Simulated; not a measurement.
# CH3AlBrCl at 11 levels of theory: results, times and hardware

CH3AlBrCl has 7 atoms, and is taken here as neutral and with spin multiplicity 1. A run at the CCSD(T)/def2-TZVPP level (205 basis functions) needed 2.0 min, on 2 threads of an Arm Neoverse V1. Every run below took under five minutes.

Neighbour distances include: Al–Br 2.63 Å, C–Br 2.01 Å, Al–Cl 2.10 Å, Al–C 1.95 Å. Single points, computed with an electronic-structure code. Each run used 2 threads of an Arm Neoverse V1.

| Method | Basis | Energy (hartree) | Correlation energy (hartree) | HOMO–LUMO gap (eV) | Dipole (D) | Wall time | Notes |
| --- | --- | --- | --- | --- | --- | --- | --- |
| BLYP-D4 | def2-TZVPP (205 functions) | −3316.82002 | – | 4.71 | – | 3.1 s |  |
| revPBE-D4 | def2-TZVPP (205 functions) | −3316.44950 | – | 4.78 | – | 3.0 s |  |
| B97M-V | def2-TZVPP (205 functions) | −3316.17080 | – | 5.41 | – | 14 s |  |
| r²SCAN-D4 | def2-TZVPP (205 functions) | −3316.71237 | – | 5.31 | 2.38 | 7.5 s | also forces |
| BHLYP-D4 | def2-TZVPP (205 functions) | −3316.78317 | – | 9.03 | – | 5.5 s |  |
| HSE06-D4 | def2-TZVPP (205 functions) | −3316.18635 | – | 6.19 | – | 6.0 s |  |
| PBE0-D4 | def2-TZVPP (205 functions) | −3316.19833 | – | 6.96 | – | 5.5 s |  |
| B2PLYP | def2-TZVPP (205 functions) | −3316.13893 | – | – | – | 8.0 s | 20 frozen orbitals |
| MP2 | def2-QZVPP (376 functions) | −3314.70110 | −1.06925 | – | – | 26 s | 20 frozen orbitals |
| RPA@PBE | def2-TZVPP (205 functions) | −3314.66791 | −1.15797 | – | – | 6.5 s | 20 frozen orbitals |
| CCSD(T) | def2-TZVPP (205 functions) | −3314.34409 | −0.78316 | – | – | 2.0 min | 20 frozen orbitals |

At the same numerical settings on the same kind of machine, B2PLYP/def2-TZVPP took about 2.6 times as long as BLYP-D4/def2-TZVPP, RPA@PBE/def2-TZVPP about 2.1 times and CCSD(T)/def2-TZVPP about 40 times. No ratio to BLYP-D4/def2-TZVPP is drawn for r²SCAN-D4/def2-TZVPP or MP2/def2-QZVPP, since the runs differ in settings.

The CCSD(T)/def2-TZVPP run was launched with `dft run in.yaml --threads 2 --pin off --events-out ev --progress --plain --max-ram 4352MiB`.

Each time is the wall time of a single run on a shared host, where other jobs can slow it. The program was a development build of December 2026, and later builds may differ in speed. Unless noted, its times include a search for a lower state from other starts. The results hold for the settings shown, and need not be converged.
